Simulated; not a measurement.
# What PBE and CCSDT(Q) cost for HfSiH3

HfSiH3 has 5 atoms, and is taken here as neutral and with spin multiplicity 2. A run at the CCSDT(Q)/def2-SVP level (65 basis functions) finished in 33 min, on 1 thread of an Arm Neoverse N1.

Neighbour distances: Hf–Si 2.71 Å, Si–H 1.50 Å. Single points, run with an electronic-structure code. Settings: def2-SVP (65 functions); core potential. Each run used 1 thread of an Arm Neoverse N1.

| Method | Energy (hartree) | Correlation energy (hartree) | Dipole (D) | Wall time | Notes |
| --- | --- | --- | --- | --- | --- |
| LDA | −337.73198 | – | – | 28 s | unrestricted |
| PBE | −338.91568 | – | – | 76 s | unrestricted |
| r²SCAN | −339.04543 | – | 3.44 | 4.2 min | unrestricted; also forces |
| HF | −337.92883 | – | – | 20 s | unrestricted |
| B3LYP | −339.09838 | – | – | 59 s | unrestricted |
| BHLYP | −338.95220 | – | – | 63 s | unrestricted |
| PBE0 | −338.91425 | – | 3.42 | 34 s | unrestricted; also forces |
| B2PLYP | −338.74088 | – | – | 66 s | 9 frozen orbitals; unrestricted |
| RPA@PBE | −338.24642 | −0.34663 | – | 1.7 min | 9 frozen orbitals; unrestricted |
| CCSDT(Q) | −338.12649 | −0.20747 | – | 33 min | 9 frozen orbitals; restricted open-shell |

No ratio to PBE is drawn for the higher levels, because of different settings or searches for a lower state. ⟨S²⟩ of the unrestricted determinant reaches 1.46, against 0.75 for a pure spin state. The T1 diagnostic reaches 0.077, so coupled cluster is less dependable here than usual.

The CCSDT(Q) run was launched with `dft run in.yaml --threads 1 --pin off --events-out ev --progress --plain --max-ram 2393MiB`.

Times are wall-clock times, each measured once on a shared host, where other jobs can slow it. The times of the program are those of a development build of December 2026. Unless noted, its times include a search for a lower state from other starts. The results hold for the settings shown, and need not be converged.
